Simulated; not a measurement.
# What PBEsol and r²SCAN cost for ZrSeS

The system is a crystal of composition ZrSeS. A relaxation of cell and atoms at the r²SCAN+rVV10 level (6 atoms, 8×8×8 k mesh) needed 3.1 min, on 2 threads of an Arm Neoverse V2. Every run below took under five minutes.

Starting cell: 6 atoms, space group R-3m, edges of 12.716 Å, angles of 16.7°, 24.66 Å³ per atom. Relaxation of cell and atoms, computed with an electronic-structure code. Further output: fields on a grid. Settings: plane waves to 500 eV with PAW; an 8×8×8 k mesh; no spin polarisation. r²SCAN+rVV10 took 3.1 min on 2 threads of an Arm Neoverse V2. Result: relaxed volume 24.84 Å³/atom, gap 0.77 eV.

Starting cell: 6 atoms, space group P1, edges of 12.650, 12.537 and 12.556 Å, angles of 17°, 16.9° and 16.9°, 24.61 Å³ per atom. Relaxation of cell and atoms, computed with an electronic-structure code. Settings: plane waves to 420 eV with PAW; a 6×6×6 k mesh; no spin polarisation. PBEsol took 2.9 min on 2 threads of an Arm Neoverse V2. Result: relaxed volume 24.69 Å³/atom, gap 0.32 eV.

The r²SCAN+rVV10 run was launched with `dft run input.yaml --threads 2 --pin off --max-ram 2211MiB --backend cpu --events-out ev --progress --plain --runs-dir out`.

Times are wall-clock times, each measured once on a host shared with other jobs, which makes it rough. The program was a development build of December 2026, and later builds may differ in speed. Gaps are read on the k mesh, which can miss the band edges. The results hold for the settings shown, and need not be converged.
